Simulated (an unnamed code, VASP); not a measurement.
# Timings for In2SbAs: PBE, HSE06 and more

The system is a crystal of composition In2SbAs. A run at the HSE06 level (4 atoms, 6×6×6 k mesh) took 4.8 min in the unnamed code, on one NVIDIA H100 GPU and 2 threads of an AMD EPYC 7R13 (Zen 3).

Cell: 4 atoms, space group R3m, edges of 7.852 Å, angles of 33.6°, 33.02 Å³ per atom. Single points with forces and stress, run with the unnamed code. Settings: no spin polarisation.

| Method | Basis | k mesh | Gap (eV) | Pressure (GPa) | Largest force (eV/Å) | Wall time | Hardware | Notes |
| --- | --- | --- | --- | --- | --- | --- | --- | --- |
| PBE | PAW, 420 eV | 7×7×7 | none | 0.0 | 0.034 | 6.7 s | 2 threads, Intel Xeon Platinum 8488C (Sapphire Rapids) |  |
| r²SCAN | PAW, 500 eV | 7×7×7 | none | −1.7 | 0.044 | 19 s | 2 threads, Arm Neoverse V2 |  |
| HSE06 | PAW, 420 eV | 6×6×6 | none | −1.8 | 0.060 | 4.8 min | 1 × NVIDIA H100 + 2 threads, AMD EPYC 7R13 (Zen 3) | also bands on a path and fields on a grid |
| PBE0 | PAW, 420 eV | 6×6×6 | none | −2.0 | 0.065 | 69 s | 1 × NVIDIA H100 + 2 threads, AMD EPYC 7R13 (Zen 3) |  |

No ratio to PBE is drawn for r²SCAN, HSE06 or PBE0, since the runs differ in hardware and settings.

Starting cell: 4 atoms, space group R3m, edges of 4.504, 4.504 and 7.802 Å, angles of 73.2°, 73.2° and 60°, 32.31 Å³ per atom. Relaxations of cell and atoms, computed with VASP 6.6.1. Settings: no spin polarisation.

| Method | Basis | k mesh | Relaxed volume (Å³/atom) | Gap (eV) | Hardware |
| --- | --- | --- | --- | --- | --- |
| PBEsol | PAW (As, In_d, Sb), 500 eV | 12×12×12 | 31.40 | none | 1 MPI rank, AMD EPYC (Zen 5) |
| r²SCAN | PAW (As, In_d, Sb), 600 eV | 9×9×9 | 31.85 | none | 1 MPI rank, Intel Xeon Platinum 8488C (Sapphire Rapids) |

The r²SCAN (VASP) run was launched with `mpirun -np 1 vasp_std > vasp.out`.

Each time is the wall time of a single run on a shared host, where other jobs can slow it. Other jobs may have used the GPU too. The unnamed code was a development build of December 2026, and later builds may differ in speed. Results belong to these settings; their convergence is not shown here.
